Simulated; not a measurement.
# C2H8AgBr2N2: results and run times by method

C2H8AgBr2N2 has 15 atoms, and is taken here with a charge of +1 and with spin multiplicity 3, which need not be its ground state. A run at the PBE0-D4/def2-TZVP level (308 basis functions) took 52 s, on 6 threads of an Intel Xeon at 2.7 GHz. Every run below took under a minute.

Neighbour distances include: Ag–Br 2.51 Å, Ag–N 2.32 Å, C–N 1.47 Å, C–C 1.53 Å. Single points, run with an electronic-structure code. Settings: def2-TZVP (308 functions); unrestricted; no search from other starts; core potential. Each one ran with 6 threads of an Intel Xeon at 2.7 GHz.
- PBE-D4 (started from an earlier run): 24 s; energy −5484.71004 hartree
- revPBE-D4 (started from an earlier run): 24 s; energy −5485.29424 hartree
- PBE0-D4: 52 s; energy −5484.86456 hartree

No ratio to PBE-D4 is drawn for PBE0-D4, since the runs differ in settings.

The PBE0-D4 run was launched with `dft run in.yaml --threads 6 --pin off --events-out ev --progress --plain --max-ram 7833MiB`.

Times are wall-clock times, each measured once on a host shared with other jobs, which makes it rough. The program was a development build of December 2026, and later builds may differ in speed. Results belong to these settings; their convergence is not shown here.
